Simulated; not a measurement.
# C2H6BiCl: results and run times by method

C2H6BiCl has 10 atoms, and is taken here as neutral and with spin multiplicity 3, which need not be its ground state. A run at the PBE0-D4/def2-TZVP level (185 basis functions) finished in 6.0 s, on 4 threads of an Arm Neoverse V1.

Neighbour distances: Bi–Cl 2.51 Å, C–Bi 2.29 Å, C–H 1.10 Å. Single points, run with an electronic-structure code. Settings: def2-TZVP (185 functions); unrestricted; no search from other starts; core potential. Each run used 4 threads of an Arm Neoverse V1.

| Method | Energy (hartree) | Wall time | Notes |
| --- | --- | --- | --- |
| PBE-D4 | −754.34095 | 3.2 s | started from an earlier run |
| r²SCAN-D4 | −754.62617 | 9.0 s | started from an earlier run |
| PBE0-D4 | −754.35704 | 6.0 s |  |

No ratio to PBE-D4 is drawn for r²SCAN-D4 or PBE0-D4, because of different settings or a start from an earlier run.

The PBE0-D4 run was launched with `dft run in.yaml --threads 4 --pin off --events-out ev --progress --plain --max-ram 3916MiB`.

Each time is the wall time of a single run on a shared host, where other jobs can slow it. The program was a development build of December 2026, and later builds may differ in speed. The results hold for the settings shown, and need not be converged.
